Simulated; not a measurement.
What revPBE and r²SCAN cost for C3H9NSi

C3H9NSi has 14 atoms, and is taken here with a charge of −1 and with spin multiplicity 2. A run at the r²SCAN-D4/6-31G level (67 basis functions) finished in 1.6 s, on 4 threads of an Arm Neoverse V2. Every run below took under ten seconds.

Neighbour distances: Si–N 1.72 Å, Si–C 1.91 Å, C–N 1.44 to 1.45 Å, C–H 1.09 to 1.10 Å. Single point, computed with an electronic-structure code. Settings: 6-31G (67 functions); unrestricted. r²SCAN-D4 took 1.6 s on 4 threads of an Arm Neoverse V2. Result: energy −463.70836 hartree.

Another geometry was used too. Neighbour distances: Si–N 1.75 Å, Si–C 1.95 Å, C–N 1.41 to 1.43 Å, C–H 0.98 to 1.20 Å. The geometry need not be a minimum. Single point with forces, run with an electronic-structure code. Settings: def2-mTZVPP (153 functions); unrestricted. revPBE-D4 took 2.5 s on 4 threads of an Arm Neoverse V2. Result: energy −463.89626 hartree.

The r²SCAN-D4/6-31G run was launched with:
    dft run in.yaml --threads 4 --pin off --events-out ev --progress --plain --max-ram 10444MiB

Each time is the wall time of a single run on a shared host, where other jobs can slow it. The program was a development build of December 2026, and later builds may differ in speed. Unless noted, its times include a search for a lower state from other starts. Results belong to these settings; their convergence is not shown here.
